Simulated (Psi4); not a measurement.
# How long does MP3 take for C2H2Br?

C2H2Br has 5 atoms, and is taken here with a charge of +1 and with spin multiplicity 1. A run at the MP3/def2-SVPD level (97 basis functions) finished in 8.7 s in Psi4, on 1 thread of an Intel Xeon 6975P-C (Granite Rapids). Every run below took under five minutes.

Neighbour distances: C–Br 1.83 Å, C–C 1.30 Å, C–H 1.08 to 1.09 Å. Single points, run with Psi4 1.11. Settings: def2-SVPD (97 functions).

| Method | Energy (hartree) | Correlation energy (hartree) | HOMO–LUMO gap (eV) | Wall time | Hardware | Notes |
| --- | --- | --- | --- | --- | --- | --- |
| HSE06 | −2650.35360 | – | 2.39 | 34 s | 1 thread, Intel Xeon 6975P-C (Granite Rapids) | also forces |
| ωB97M-V | −2650.57980 | – | 7.59 | 1.9 min | 1 thread, Intel Xeon Platinum 8124M (Skylake/Cascade Lake) |  |
| ωB97X | −2650.75950 | – | 7.77 | 20 s | 1 thread, Intel Xeon Platinum 8124M (Skylake/Cascade Lake) |  |
| B2PLYP | −2650.28214 | – | – | 15 s | 1 thread, Intel Xeon Platinum 8124M (Skylake/Cascade Lake) | 11 frozen orbitals; density fitting for correlation |
| MP3 | −2649.01571 | −0.50029 | – | 8.7 s | 1 thread, Intel Xeon 6975P-C (Granite Rapids) | 11 frozen orbitals |

No ratio to HSE06 is drawn for B2PLYP or MP3, since the runs differ in hardware or settings.

The MP3 run was launched with `psi4 -i job.dat -o job.out -n 1`.

Each time is the wall time of a single run on a shared host, where other jobs can slow it. The results hold for the settings shown, and need not be converged.
